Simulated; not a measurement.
Be4Te4 at 9 levels of theory: results, times and hardware

Be4Te4 has 8 atoms, and is taken here as neutral and with spin multiplicity 1. A run at the CCSD(T)/def2-SVP level (140 basis functions) needed 12 s, on 4 threads of an Arm Neoverse V2, building on an earlier run.

Neighbour distances: Be–Te 2.41 Å. Single points, run with an electronic-structure code. Settings: no search from other starts; core potential; started from an earlier run. Hardware for each run: 4 threads of an Arm Neoverse V2.

Method     Basis                      Energy (hartree)  Correlation energy (hartree)  HOMO–LUMO gap (eV)  Wall time  Notes
LDA        def2-TZVP (276 functions)  −1129.09903       –                             1.90                2.8 s
PBE-D4     def2-TZVP (276 functions)  −1131.30151       –                             1.93                5.5 s
r²SCAN-D4  def2-TZVP (276 functions)  −1131.81900       –                             2.34                11 s
PBE0-D4    def2-TZVP (276 functions)  −1131.40143       –                             3.51                10 s
ωB97M-V    def2-TZVP (276 functions)  −1131.30022       –                             7.02                22 s
PBE-QIDH   def2-TZVP (276 functions)  −1130.75226       –                             –                   42 s       16 frozen orbitals; also forces
MP2        def2-TZVP (276 functions)  −1129.02394       −2.15379                      –                   10 s       16 frozen orbitals
RPA@PBE    def2-TZVP (276 functions)  −1129.61518       −2.81508                      –                   18 s       16 frozen orbitals
CCSD(T)    def2-SVP (140 functions)   −1127.41444       −0.65004                      –                   12 s       16 frozen orbitals

No ratio to PBE-D4/def2-TZVP is drawn for the higher levels, because of different settings or a start from an earlier run.

The CCSD(T)/def2-SVP run was launched with:
    dft run in.yaml --threads 4 --pin off --events-out ev --progress --plain --max-ram 8704MiB

Each time is the wall time of a single run on a host shared with other jobs, which makes it rough. The program was a development build of December 2026, and later builds may differ in speed. The results hold for the settings shown, and need not be converged.
